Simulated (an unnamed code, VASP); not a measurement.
# The cost of calculations on GaAs

The system is a crystal of composition GaAs. A run at the HSE06 level (2 atoms, 4×4×4 k mesh) finished in 4.2 min in VASP, with 1 MPI rank on an AMD EPYC (Zen 5).

Cell: 2 atoms, space group Pm-3m, edges of 3.329 Å, angles of 90°, 18.44 Å³ per atom. Single points, computed with VASP 6.6.1. Settings: no spin polarisation.

| Method | Basis | k mesh | Gap (eV) | Pressure (GPa) | Wall time | Hardware | Notes |
| --- | --- | --- | --- | --- | --- | --- | --- |
| PBE | PAW (As, Ga_d), 500 eV | 6×6×6 | none | 2.7 | 4.4 s | 1 MPI rank, Intel Xeon Platinum 8375C (Ice Lake) |  |
| r²SCAN | PAW (As, Ga_d), 520 eV | 6×6×6 | none | 0.4 | 33 s | 1 MPI rank, Intel Xeon Platinum 8488C (Sapphire Rapids) |  |
| HSE06 | PAW (As, Ga_d), 400 eV | 4×4×4 | none | −0.6 | 4.2 min | 1 MPI rank, AMD EPYC (Zen 5) | also fields on a grid |
| PBE0 | PAW (As, Ga_d), 400 eV | 4×4×4 | none | −1.0 | 4.3 min | 1 MPI rank, AMD EPYC (Zen 5) | also fields on a grid |

No ratio to PBE is drawn for r²SCAN, HSE06 or PBE0, since the runs differ in hardware and settings. The times of r²SCAN, HSE06 and PBE0 include a first step with PBE, which took 8.2 s, 3.7 s and 3.9 s.

Starting cell: 2 atoms, space group Pm-3m, edges of 3.306 Å, angles of 90°, 18.06 Å³ per atom. Relaxation of cell and atoms, computed with the unnamed code. Settings: plane waves to 500 eV with PAW; an 8×8×8 k mesh; no spin polarisation; r²SCAN+rVV10. Result: relaxed volume 18.18 Å³/atom, no gap.

Each step of the HSE06 run was launched with `mpirun -np 1 vasp_std > vasp.out`.

Times are wall-clock times, each measured once on a host shared with other jobs, which makes it rough. The unnamed code was a development build of December 2026. The 4×4×4 mesh is coarse, and a denser one would cost more. Results belong to these settings; their convergence is not shown here.
